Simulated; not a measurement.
# How long does HSE06 take for KGa15N16?

The system is a supercell of composition KGa15N16 with a charge of −2 per cell. A run at the HSE06 level (32 atoms, 1×1×1 shifted k mesh) needed 16 s, on one NVIDIA H100 GPU and 4 threads of an AMD EPYC 7R13 (Zen 3).

Cell: 32 atoms, edges of 6.365, 6.365 and 10.371 Å, angles of 90°, 90° and 120°, 11.37 Å³ per atom. Single points with forces, populations and analysis of states, run with an electronic-structure code. Settings: a 1×1×1 shifted k mesh; no spin polarisation; symmetry off.

| Method | Basis | Gap (eV) | Largest force (eV/Å) | Wall time | Hardware |
| --- | --- | --- | --- | --- | --- |
| r²SCAN | PAW, 500 eV | 3.45 | 0.178 | 15 s | 4 threads, AMD EPYC 7R13 (Zen 3) |
| HSE06 | PAW, 420 eV | 4.53 | 0.114 | 16 s | 1 × NVIDIA H100 + 4 threads, AMD EPYC 7R13 (Zen 3) |

No cost ratio is given, since the runs differ in hardware and settings. At one k point in this cell, the results of HSE06 may be off.

The HSE06 run was launched with `dft run in.yaml --threads 4 --pin off --max-ram 61750MiB --runs-dir r --events-out ev --progress --plain --backend cuda --devices 0, --max-vram 37GiB`.

Each time is the wall time of a single run on a shared host, where other jobs can slow it. Other jobs may have used the GPU too. The program was a development build of December 2026, and later builds may differ in speed. Gaps lie between the cell's highest filled and lowest empty level on the k mesh. The 1×1×1 mesh is coarse, and a denser one would cost more. Results belong to these settings; their convergence is not shown here.
